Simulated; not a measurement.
# How long does r²SCAN take for BSi2H2ClF2?

BSi2H2ClF2 has 8 atoms, and is taken here as neutral and with spin multiplicity 1. A run at the r²SCAN-D4/def2-SVP level (106 basis functions) took 1.1 s, on 2 threads of an Intel Xeon 6975P-C (Granite Rapids). Every run below took under ten seconds.

Neighbour distances: Si–F 1.61 to 1.62 Å, B–Cl 1.87 Å, B–Si 1.85 to 1.87 Å, Si–H 1.47 Å. Single points, computed with an electronic-structure code. Each run used 2 threads of an Intel Xeon 6975P-C (Granite Rapids).

| Method | Basis | Energy (hartree) | HOMO–LUMO gap (eV) | Wall time | Notes |
| --- | --- | --- | --- | --- | --- |
| r²SCAN-D4 | def2-SVP (106 functions) | −1264.31134 | 2.00 | 1.1 s | no search from other starts |
| HF | STO-3G (44 functions) | −1247.36074 | – | 0.16 s |  |

No cost ratio is given, since the runs differ in settings.

The r²SCAN-D4/def2-SVP run was launched with `dft run input.yaml --threads 2 --pin off --max-ram 4350MiB --events-out events.jsonl --progress --plain --runs-dir runs`.

Each time is the wall time of a single run on a shared host, where other jobs can slow it. The times of the program are those of a development build of December 2026. Unless noted, its times include a search for a lower state from other starts. The results hold for the settings shown, and need not be converged.
